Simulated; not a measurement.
# What PBE and CCSD(T) cost for In4Sn

In4Sn has 5 atoms, and is taken here as neutral and with spin multiplicity 5, which need not be its ground state. A run at the CCSD(T)/def2-SVP level (130 basis functions) finished in 3.9 min, on 4 threads of an Arm Neoverse V1, building on an earlier run. Every run below took under five minutes.

Neighbour distances: In–Sn 2.91 to 3.27 Å, In–In 2.97 to 3.04 Å. Single points, computed with an electronic-structure code. Settings: unrestricted; no search from other starts; core potential; started from an earlier run. Each run used 4 threads of an Arm Neoverse V1.

| Method | Basis | Energy (hartree) | Correlation energy (hartree) | Wall time | Notes |
| --- | --- | --- | --- | --- | --- |
| PBE-D4 | def2-TZVP (250 functions) | −974.98971 | – | 13 s |  |
| r²SCAN-D4 | def2-TZVP (250 functions) | −975.32215 | – | 66 s |  |
| B3LYP-D4 | def2-TZVP (250 functions) | −975.31002 | – | 1.8 min |  |
| LC-ωPBE | def2-TZVP (250 functions) | −975.01677 | – | 42 s |  |
| PBE0-D4 | def2-TZVP (250 functions) | −974.97308 | – | 1.8 min |  |
| MP2 | def2-TZVP (250 functions) | −971.70498 | −1.41382 | 30 s | 20 frozen orbitals |
| CCSD(T) | def2-SVP (130 functions) | −970.71894 | −0.45037 | 3.9 min | 20 frozen orbitals |

No ratio to PBE-D4/def2-TZVP is drawn for the higher levels, because of different settings or a start from an earlier run. ⟨S²⟩ of the unrestricted determinant reaches 6.17, against 6.00 for a pure spin state.

The CCSD(T)/def2-SVP run was launched with `dft run in.yaml --threads 4 --pin off --events-out ev --progress --plain --max-ram 4787MiB`.

Times are wall-clock times, each measured once on a host shared with other jobs, which makes it rough. The times of the program are those of a development build of December 2026. Results belong to these settings; their convergence is not shown here.
